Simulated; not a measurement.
# The cost of calculations on BNO

BNO has 3 atoms, and is taken here as neutral and with spin multiplicity 3, which need not be its ground state. A run at the CCSD(T)/def2-TZVPP level (93 basis functions) finished in 29 s, on 1 thread of an Intel Xeon at 2.5 GHz (Skylake/Cascade Lake).

Neighbour distances at the start: N–O 1.22 Å, B–N 1.27 Å. Geometry optimisation, computed with an electronic-structure code. Settings: def2-TZVP (93 functions); unrestricted. PBE0 took 12 s on 1 thread of an Arm Neoverse V2. Result: energy −154.52932 hartree, dipole 1.64 D.

Another geometry was used too. Neighbour distances: N–O 1.21 Å, B–N 1.40 Å. Single point, run with an electronic-structure code. Settings: def2-TZVPP (93 functions); unrestricted. CCSD(T) (3 frozen orbitals) took 29 s on 1 thread of an Intel Xeon at 2.5 GHz (Skylake/Cascade Lake). Result: energy −154.40032 hartree, correlation energy −0.50110 hartree.

⟨S²⟩ of the unrestricted determinant reaches 2.34, against 2.00 for a pure spin state. The T1 diagnostic reaches 0.049, so coupled cluster is less dependable here than usual.

The CCSD(T)/def2-TZVPP run was launched with `dft run input.yaml --threads 1 --pin off --max-ram 2610MiB --events-out events.jsonl --progress --plain --runs-dir runs`.

Times are wall-clock times, each measured once on a host shared with other jobs, which makes it rough. The program was a development build of December 2026, and later builds may differ in speed. Unless noted, its times include a search for a lower state from other starts. Results belong to these settings; their convergence is not shown here.
